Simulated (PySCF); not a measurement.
# Timings for CH13N3Si4: ωB97X-D and PBE0

CH13N3Si4 (SMILES [SiH3]C[SiH]1N[SiH2]N[SiH2]N1) has 21 atoms, and is taken here as neutral and with spin multiplicity 1. An NMR calculation at the PBE0/pcSseg-1 level (229 basis functions) took 2.3 min in PySCF, on 1 thread of an Intel Xeon at 2.5 GHz.

Neighbour distances include: Si–N 1.73 to 1.75 Å, Si–C 1.87 to 1.88 Å, Si–H 1.49 to 1.50 Å, N–H 1.02 Å. NMR calculations, run with PySCF 2.14.0 (with in-house routines). Settings: pcSseg-1 (229 functions); density fitting. Each run used 1 thread of an Intel Xeon at 2.5 GHz.

| Method | Mean C shielding (ppm) | Mean H shielding (ppm) | HOMO–LUMO gap (eV) | Wall time | Notes |
| --- | --- | --- | --- | --- | --- |
| PBE0 | 193.7 | 28.20 | 7.71 | 2.3 min | also field gradients |
| ωB97X-D | 194.3 | 28.40 | 11.37 | 2.9 min |  |

No cost ratio is given, since the runs differ in settings.

Times are wall-clock times, each measured once on a host shared with other jobs, which makes it rough. Results belong to these settings; their convergence is not shown here.
